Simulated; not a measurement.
# How long does CCSD(T) take for C2H7NSSi2?

C2H7NSSi2 (SMILES C#C[SiH2]N[SiH2]S) has 13 atoms, and is taken here as neutral and with spin multiplicity 1. A run at the CCSD(T)/def2-SVP level (131 basis functions) needed 11 s, on 2 threads of an Intel Xeon 6975P-C (Granite Rapids). Every run below took under a minute.

Neighbour distances include: Si–S 2.15 Å, Si–N 1.74 Å, Si–C 1.84 Å, C–C 1.22 Å. Single points, run with an electronic-structure code. Each run used 2 threads of an Intel Xeon 6975P-C (Granite Rapids).

| Method | Basis | Energy (hartree) | Correlation energy (hartree) | Wall time | Notes |
| --- | --- | --- | --- | --- | --- |
| MP2 | def2-TZVPP (317 functions) | −1110.71710 | −0.93114 | 11 s | 18 frozen orbitals |
| CCSD(T) | def2-SVP (131 functions) | −1110.11436 | −0.83395 | 11 s | 18 frozen orbitals |

No ratio is drawn from the two times, since the runs differ in settings.

Another geometry was used too. Neighbour distances include: Si–S 2.15 Å, Si–N 1.72 to 1.74 Å, Si–C 1.85 Å, C–C 1.20 Å. Single point, computed with an electronic-structure code. Settings: def2-SVP (131 functions); no search from other starts. r²SCAN-D4 took 1.9 s on 2 threads of an Intel Xeon 6975P-C (Granite Rapids). Result: energy −1111.79552 hartree, HOMO–LUMO gap 5.42 eV.

The CCSD(T)/def2-SVP run was launched with `dft run input.yaml --threads 2 --pin off --max-ram 5220MiB --events-out events.jsonl --progress --plain --runs-dir runs`.

Each time is the wall time of a single run on a shared host, where other jobs can slow it. The times of the program are those of a development build of December 2026. Unless noted, its times include a search for a lower state from other starts. The results hold for the settings shown, and need not be converged.
